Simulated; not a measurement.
# Ti24HO48 at 3 levels of theory: results, times and hardware

The system is a supercell of composition Ti24HO48 with a charge of +1 per cell. A run at the HSE06 level (73 atoms, 1×1×1 shifted k mesh) needed 18 s, on one NVIDIA GB200 GPU and 8 threads of an Arm Neoverse V2.

Starting cell: 73 atoms, edges of 9.187, 9.187 and 8.876 Å, angles of 90°, 10.26 Å³ per atom. Relaxations of the atoms, run with an electronic-structure code. Settings: a 1×1×1 k mesh; no spin polarisation; symmetry off.
- PBE (plane waves to 420 eV with PAW): 3.1 min on 8 threads of an AMD EPYC (Zen 3); gap 2.11 eV
- r²SCAN (plane waves to 500 eV with PAW): 15 min on 8 threads of an Intel Xeon at 2.5 GHz (Skylake/Cascade Lake); gap 2.39 eV

No ratio is drawn from the two times, since the runs differ in hardware and settings.

Another structure of this composition: 73 atoms, edges of 9.183, 9.183 and 8.817 Å, angles of 90°, 10.18 Å³ per atom. Single point with forces, populations and analysis of states, run with an electronic-structure code. Settings: plane waves to 420 eV with PAW; a 1×1×1 shifted k mesh; no spin polarisation; symmetry off. HSE06 took 18 s on one NVIDIA GB200 GPU and 8 threads of an Arm Neoverse V2. Result: gap 3.80 eV, largest force 0.834 eV/Å.

The forces show that the atoms are well away from equilibrium.

The HSE06 run was launched with `dft run in.yaml --threads 8 --pin off --max-ram 118750MiB --runs-dir r --events-out ev --progress --plain --backend cuda --devices 0, --max-vram 170GiB`.

Times are wall-clock times, each measured once on a shared host, where other jobs can slow it. Other jobs may have used the GPU too. The times of the program are those of a development build of December 2026. Gaps lie between the cell's highest filled and lowest empty level on the k mesh. The 1×1×1 mesh is coarse, and a denser one would cost more. The results hold for the settings shown, and need not be converged.
